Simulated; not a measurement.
# Timings for CH3BOS: PBE, CCSD(T) and more

CH3BOS has 7 atoms, and is taken here as neutral and with spin multiplicity 1. A run at the CCSD(T)/def2-TZVPP level (177 basis functions) finished in 42 s, on 2 threads of an Arm Neoverse V2.

Neighbour distances include: C–S 1.86 Å, B–S 1.74 Å, C–O 1.64 Å, B–O 1.44 Å. Single points, computed with an electronic-structure code. Settings: def2-TZVPP (177 functions). Each run used 2 threads of an Arm Neoverse V2.

| Method | Energy (hartree) | Correlation energy (hartree) | HOMO–LUMO gap (eV) | Wall time | Notes |
| --- | --- | --- | --- | --- | --- |
| PBE-D4 | −537.82249 | – | – | 1.8 s |  |
| r²SCAN-D4 | −538.05323 | – | – | 3.9 s |  |
| B3LYP-D4 | −538.18694 | – | – | 2.4 s |  |
| PBE0-D4 | −537.85725 | – | 4.93 | 2.5 s |  |
| ωB97M-V | −538.08527 | – | – | 8.0 s |  |
| CCSD(T) | −537.40027 | −0.73482 | – | 42 s | 8 frozen orbitals |

With matching settings and hardware, r²SCAN-D4 took about 2.2 times as long as PBE-D4, ωB97M-V about 4.5 times and CCSD(T) about 23 times.

The CCSD(T) run was launched with `dft run in.yaml --threads 2 --pin off --events-out ev --progress --plain --max-ram 4352MiB`.

Times are wall-clock times, each measured once on a host shared with other jobs, which makes it rough. The times of the program are those of a development build of December 2026. Unless noted, its times include a search for a lower state from other starts. Results belong to these settings; their convergence is not shown here.
